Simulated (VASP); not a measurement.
# Timings for SrHfGa3: PBEsol and r²SCAN

The system is a crystal of composition SrHfGa3. A run at the r²SCAN+U level (5 atoms, 4×4×4 k mesh) needed 2.4 min in VASP, with 1 MPI rank on an AMD EPYC 7R43 (Zen 3). Every run below took under five minutes.

Cell: 5 atoms, space group Pm-3m, edges of 4.638 Å, angles of 90°, 19.95 Å³ per atom. Single points, computed with VASP 6.6.1. Settings: a 4×4×4 k mesh; no spin polarisation. Each run used 1 MPI rank on an AMD EPYC 7R43 (Zen 3).

| Method | Basis | Gap (eV) | Pressure (GPa) | Wall time | Notes |
| --- | --- | --- | --- | --- | --- |
| PBEsol+U | PAW (Ga_d, Hf_pv, Sr_sv), 500 eV | none | 28.8 | 36 s | U = 3 eV on Hf; also fields on a grid |
| r²SCAN+U | PAW (Ga_d, Hf_pv, Sr_sv), 550 eV | none | 25.5 | 2.4 min | U = 6 eV on Ga |

No ratio is drawn from the two times, since the runs differ in settings. The time of r²SCAN+U includes a first step with PBE, which took 31 s.

Each step of the r²SCAN+U run was launched with `mpirun -np 1 vasp_std > vasp.out`.

Times are wall-clock times, each measured once on a host shared with other jobs, which makes it rough. The results hold for the settings shown, and need not be converged.
